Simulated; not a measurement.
# What PBE and r²SCAN cost for RbH3O2

The system is a crystal of composition RbH3O2. A relaxation of cell and atoms at the r²SCAN+rVV10 level (12 atoms, 6×6×4 k mesh) finished in 1.7 min, on 4 threads of an AMD EPYC 7B13 (Zen 3).

Starting cell: 12 atoms, space group Cmc2_1, edges of 5.926, 5.926 and 5.856 Å, angles of 90°, 90° and 138.7°, 11.32 Å³ per atom. Relaxation of cell and atoms, run with an electronic-structure code. Settings: plane waves to 500 eV with PAW; a 6×6×4 k mesh; no spin polarisation. r²SCAN+rVV10 took 1.7 min on 4 threads of an AMD EPYC 7B13 (Zen 3). Result: relaxed volume 11.09 Å³/atom, gap 5.13 eV.

Starting cell: 12 atoms, space group Cmc2_1, edges of 5.833, 5.833 and 5.940 Å, angles of 90°, 90° and 137.6°, 11.36 Å³ per atom. Relaxation of cell and atoms, computed with an electronic-structure code. Settings: plane waves to 420 eV with PAW; a 6×6×4 k mesh; no spin polarisation. PBE took 5.3 min on 1 thread of an Arm Neoverse V2. Result: relaxed volume 12.35 Å³/atom, gap 4.15 eV.

The r²SCAN+rVV10 run was launched with `dft run input.yaml --threads 4 --pin off --max-ram 4608MiB --backend cpu --events-out ev --progress --plain --runs-dir out`.

Each time is the wall time of a single run on a host shared with other jobs, which makes it rough. The program was a development build of December 2026, and later builds may differ in speed. Gaps are read on the k mesh, which can miss the band edges. The results hold for the settings shown, and need not be converged.
